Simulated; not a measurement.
Timings for CHNSi2: HF and r²SCAN

CHNSi2 (SMILES [Si]#[N+]C#[SiH]) has 5 atoms, and is taken here with a charge of +1 and with spin multiplicity 2. A run at the r²SCAN-D4/def2-SVP level (69 basis functions) needed 9.3 s, on 1 thread of an Intel Xeon at 2.5 GHz (Skylake/Cascade Lake).

Neighbour distances: Si–N 1.66 Å, Si–C 1.77 Å, C–N 1.24 Å, Si–H 1.45 Å. Single points, run with an electronic-structure code. Settings: unrestricted. Each run used 1 thread of an Intel Xeon at 2.5 GHz (Skylake/Cascade Lake).

Method     Basis                    Energy (hartree)  Wall time  Notes
r²SCAN-D4  def2-SVP (69 functions)  −671.68633        9.3 s      no search from other starts
HF         STO-3G (29 functions)    −662.65890        8.7 s

No cost ratio is given, since the runs differ in settings. ⟨S²⟩ of the unrestricted determinant reaches 1.90, against 0.75 for a pure spin state. A busy host probably lengthened the run of HF/STO-3G.

The r²SCAN-D4/def2-SVP run was launched with:
    dft run input.yaml --threads 1 --pin off --max-ram 2610MiB --events-out events.jsonl --progress --plain --runs-dir runs

Each time is the wall time of a single run on a shared host, where other jobs can slow it. The times of the program are those of a development build of December 2026. Unless noted, its times include a search for a lower state from other starts. Results belong to these settings; their convergence is not shown here.
